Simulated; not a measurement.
# How long does PBE0 take for GeBr3Cl?

GeBr3Cl (SMILES [Cl][Ge]([Br])([Br])[Br]) has 5 atoms, and is taken here as neutral and with spin multiplicity 3, which need not be its ground state. A run at the PBE0/def2-SVPD level (188 basis functions) needed 2.2 min, on 2 threads of an Intel Xeon Platinum 8259CL (Cascade Lake). Every run below took under five minutes.

Neighbour distances: Ge–Br 2.28 Å, Ge–Cl 2.14 Å. Single point, run with an electronic-structure code. Settings: def2-SVPD (188 functions); unrestricted. PBE0 took 2.2 min on 2 threads of an Intel Xeon Platinum 8259CL (Cascade Lake). Result: energy −10257.05568 hartree.

Another geometry was used too. Neighbour distances: Ge–Br 2.34 Å, Ge–Cl 2.13 Å. Single point, computed with an electronic-structure code. Settings: def2-SVP (146 functions); unrestricted; no search from other starts. r²SCAN-D4 took 10 s on 2 threads of an Intel Xeon Platinum 8259CL (Cascade Lake). Result: energy −10258.31516 hartree.

The PBE0/def2-SVPD run was launched with `dft run input.yaml --threads 2 --pin off --max-ram 6090MiB --events-out events.jsonl --progress --plain --runs-dir runs`.

Each time is the wall time of a single run on a host shared with other jobs, which makes it rough. The program was a development build of December 2026, and later builds may differ in speed. Unless noted, its times include a search for a lower state from other starts. The results hold for the settings shown, and need not be converged.
